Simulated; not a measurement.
# How long does PBE0 take for Ti2H4?

Ti2H4 has 6 atoms, and is taken here with a charge of +1 and with spin multiplicity 2. A run at the PBE0-D4/def2-TZVP level (114 basis functions) finished in 23 s, on 4 threads of an Intel Xeon Platinum 8488C (Sapphire Rapids). Every run below took under a minute.

Neighbour distances: Ti–Ti 2.12 Å, Ti–H 1.77 to 1.95 Å. Single points, computed with an electronic-structure code. Settings: def2-TZVP (114 functions); unrestricted. Each run used 4 threads of an Intel Xeon Platinum 8488C (Sapphire Rapids).
- PBE-D4 (no search from other starts; started from an earlier run): 3.6 s; energy −1700.51644 hartree
- r²SCAN-D4 (no search from other starts; started from an earlier run): 6.5 s; energy −1700.88839 hartree
- PBE0-D4: 23 s; energy −1700.53263 hartree

No ratio to PBE-D4 is drawn for r²SCAN-D4 or PBE0-D4, because of different settings or a start from an earlier run. ⟨S²⟩ of the unrestricted determinant reaches 1.29, against 0.75 for a pure spin state.

The PBE0-D4 run was launched with `dft run in.yaml --threads 4 --pin off --events-out ev --progress --plain --max-ram 3916MiB`.

Times are wall-clock times, each measured once on a shared host, where other jobs can slow it. The times of the program are those of a development build of December 2026. Unless noted, its times include a search for a lower state from other starts. The results hold for the settings shown, and need not be converged.
